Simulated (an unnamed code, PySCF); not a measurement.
What r²SCAN and CCSD(T) cost for C5H7PS

C5H7PS (SMILES CCc1pccs1) has 14 atoms, and is taken here as neutral and with spin multiplicity 1. A run at the CCSD(T)/def2-SVP level (141 basis functions) needed 24 s in the unnamed code, on 4 threads of an Arm Neoverse V1.

Neighbour distances: C–S 1.73 Å, C–P 1.73 to 1.78 Å, C–C 1.37 to 1.53 Å, C–H 1.09 to 1.10 Å. Single points, computed with the unnamed code. Each run used 4 threads of an Arm Neoverse V1.

Method   Basis                       Energy (hartree)  Correlation energy (hartree)  Wall time  Notes
MP2      def2-TZVPP (337 functions)  −932.90678        −1.15337                      11 s       15 frozen orbitals
CCSD(T)  def2-SVP (141 functions)    −932.31593        −1.03370                      24 s       15 frozen orbitals

No ratio is drawn from the two times, since the runs differ in settings.

Another geometry was used too. Neighbour distances: C–S 1.71 to 1.73 Å, C–P 1.71 to 1.77 Å, C–C 1.35 to 1.53 Å, C–H 1.08 to 1.09 Å. NMR calculation with field gradients, computed with PySCF 2.14.0 (with in-house routines). Settings: pcSseg-1 (168 functions); density fitting; PBE0. Result: mean C shielding 75.4 ppm, mean H shielding 27.87 ppm, HOMO–LUMO gap 5.49 eV.

Neighbour distances: C–S 1.71 to 1.73 Å, C–P 1.71 to 1.77 Å, C–C 1.35 to 1.53 Å, C–H 1.08 to 1.09 Å. Single point, computed with the unnamed code. Settings: def2-SVP (141 functions); no search from other starts. r²SCAN-D4 took 2.1 s on 4 threads of an Arm Neoverse V1. Result: energy −933.74184 hartree.

The CCSD(T)/def2-SVP run was launched with:
    dft run input.yaml --threads 4 --pin off --max-ram 7830MiB --events-out events.jsonl --progress --plain --runs-dir runs

Times are wall-clock times, each measured once on a host shared with other jobs, which makes it rough. The unnamed code was a development build of December 2026, and later builds may differ in speed. Unless noted, its times include a search for a lower state from other starts. Results belong to these settings; their convergence is not shown here.
